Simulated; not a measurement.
# Timings for C4H3F5: LDA, CCSD(T) and more

C4H3F5 (SMILES FC1C(F)(F)CC1(F)F) has 12 atoms, and is taken here as neutral and with spin multiplicity 1. A run at the CCSD(T)/def2-TZVPP level (321 basis functions) needed 21 s, on one NVIDIA H100 GPU and 2 threads of an AMD EPYC 7R13 (Zen 3). Every run below took under a minute.

Neighbour distances: C–F 1.34 to 1.35 Å, C–C 1.53 to 1.54 Å, C–H 1.09 Å. Single points, computed with an electronic-structure code. Each run used one NVIDIA H100 GPU and 2 threads of an AMD EPYC 7R13 (Zen 3).

| Method | Basis | Energy (hartree) | Correlation energy (hartree) | HOMO–LUMO gap (eV) | Dipole (D) | Wall time | Notes |
| --- | --- | --- | --- | --- | --- | --- | --- |
| LDA | def2-TZVPP (321 functions) | −649.15283 | – | 6.82 | – | 13 s |  |
| BLYP-D4 | def2-TZVPP (321 functions) | −653.61478 | – | 6.96 | – | 13 s |  |
| B97M-V | def2-TZVPP (321 functions) | −653.52545 | – | 7.76 | – | 12 s |  |
| r²SCAN-D4 | def2-TZVPP (321 functions) | −653.41309 | – | 7.63 | 2.23 | 12 s | also forces |
| HSE06-D4 | def2-TZVPP (321 functions) | −653.02909 | – | 8.88 | – | 13 s |  |
| PBE0-D4 | def2-TZVPP (321 functions) | −653.05767 | – | 9.67 | – | 11 s |  |
| r²SCANh-D4 | def2-TZVPP (321 functions) | −653.37868 | – | 8.64 | – | 15 s |  |
| B2PLYP | def2-TZVPP (321 functions) | −653.29921 | – | – | – | 11 s | 9 frozen orbitals |
| MP2 | def2-QZVPP (603 functions) | −652.72271 | −2.03435 | – | – | 13 s | 9 frozen orbitals |
| RPA@PBE | def2-TZVPP (321 functions) | −653.39170 | −2.84035 | – | – | 10 s | 9 frozen orbitals |
| CCSD(T) | def2-TZVPP (321 functions) | −652.62027 | −1.95938 | – | – | 21 s | 9 frozen orbitals |

No ratio to LDA/def2-TZVPP is drawn for the higher levels, because of different settings or a GPU on a shared host.

The CCSD(T)/def2-TZVPP run was launched with `dft run in.yaml --threads 2 --pin off --events-out ev --progress --plain --max-ram 32768MiB --backend cuda --devices 0, --max-vram 18GiB`.

Each time is the wall time of a single run on a host shared with other jobs, which makes it rough. Other jobs may have used the GPU too. The program was a development build of December 2026, and later builds may differ in speed. Unless noted, its times include a search for a lower state from other starts. The results hold for the settings shown, and need not be converged.
